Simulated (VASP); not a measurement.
# The cost of calculations on AmI2

The system is a crystal of composition AmI2. A run at the HSE06 level (3 atoms, 4×4×2 k mesh) needed 9.7 min in VASP, with 4 MPI ranks on an Intel Xeon Platinum 8488C (Sapphire Rapids).

Cell: 3 atoms, space group P-3m1, edges of 4.770, 4.770 and 9.181 Å, angles of 90°, 90° and 120°, 60.29 Å³ per atom. Single points with forces, stress and populations, run with VASP 6.6.1. Settings: a 4×4×2 k mesh; spin-polarised.

| Method | Basis | Gap (eV) | Pressure (GPa) | Largest force (eV/Å) | Net moment (μB) | Wall time | Hardware | Notes |
| --- | --- | --- | --- | --- | --- | --- | --- | --- |
| PBE+U | PAW (Am, I), 500 eV | 2.14 | −0.1 | 0.001 | 7.00 | 3.9 min | 1 MPI rank, AMD EPYC 9R14 (Zen 4) | U = 4 eV on Am; symmetry off |
| HSE06 | PAW (Am, I), 400 eV | 1.95 | −0.5 | 0.120 | 7.00 | 9.7 min | 4 MPI ranks, Intel Xeon Platinum 8488C (Sapphire Rapids) | also fields on a grid |

No ratio is drawn from the two times, since the runs differ in hardware and settings. The time of HSE06 includes a first step with PBE, which took 36 s.

Each step of the HSE06 run was launched with `mpirun -np 4 vasp_std > vasp.out`.

Times are wall-clock times, each measured once on a shared host, where other jobs can slow it. Gaps are read on the k mesh, which can miss the band edges. Some runs may not have reached the lowest state. Results belong to these settings; their convergence is not shown here.
